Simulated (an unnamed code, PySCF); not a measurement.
# Timings for C4H7NSSi: r²SCAN, CCSD(T) and more

C4H7NSSi (SMILES Cc1ncsc1[SiH3]) has 14 atoms, and is taken here as neutral and with spin multiplicity 1. A run at the CCSD(T)/def2-SVP level (141 basis functions) needed 82 s in the unnamed code, on 2 threads of an AMD EPYC (Zen 3).

Neighbour distances include: C–S 1.74 Å, Si–C 1.88 Å, C–N 1.30 to 1.38 Å, C–C 1.39 to 1.50 Å. Single points, computed with the unnamed code. Hardware for each run: 2 threads of an AMD EPYC (Zen 3).

| Method | Basis | Energy (hartree) | Correlation energy (hartree) | Wall time | Notes |
| --- | --- | --- | --- | --- | --- |
| MP2 | def2-TZVPP (337 functions) | −897.69697 | −1.14870 | 43 s | 15 frozen orbitals |
| CCSD(T) | def2-SVP (141 functions) | −897.09895 | −1.02758 | 82 s | 15 frozen orbitals |

No ratio is drawn from the two times, since the runs differ in settings.

Another geometry was used too. Neighbour distances include: C–S 1.73 to 1.74 Å, Si–C 1.87 Å, C–N 1.28 to 1.36 Å, C–C 1.37 to 1.49 Å. NMR calculation, computed with PySCF 2.14.0 (with in-house routines). Settings: pcSseg-1 (168 functions); density fitting; continuum solvent, dichloromethane; PBE0. Result: mean C shielding 68.5 ppm, mean H shielding 27.22 ppm, HOMO–LUMO gap 5.98 eV.

Neighbour distances include: C–S 1.73 to 1.74 Å, Si–C 1.87 Å, C–N 1.28 to 1.36 Å, C–C 1.37 to 1.49 Å. Single point, run with the unnamed code. Settings: def2-SVP (141 functions); no search from other starts. r²SCAN-D4 took 7.5 s on 2 threads of an AMD EPYC (Zen 3). Result: energy −898.52354 hartree, HOMO–LUMO gap 4.46 eV.

The CCSD(T)/def2-SVP run was launched with `dft run input.yaml --threads 2 --pin off --max-ram 5220MiB --events-out events.jsonl --progress --plain --runs-dir runs`.

Each time is the wall time of a single run on a shared host, where other jobs can slow it. The unnamed code was a development build of December 2026, and later builds may differ in speed. Unless noted, its times include a search for a lower state from other starts. The results hold for the settings shown, and need not be converged.
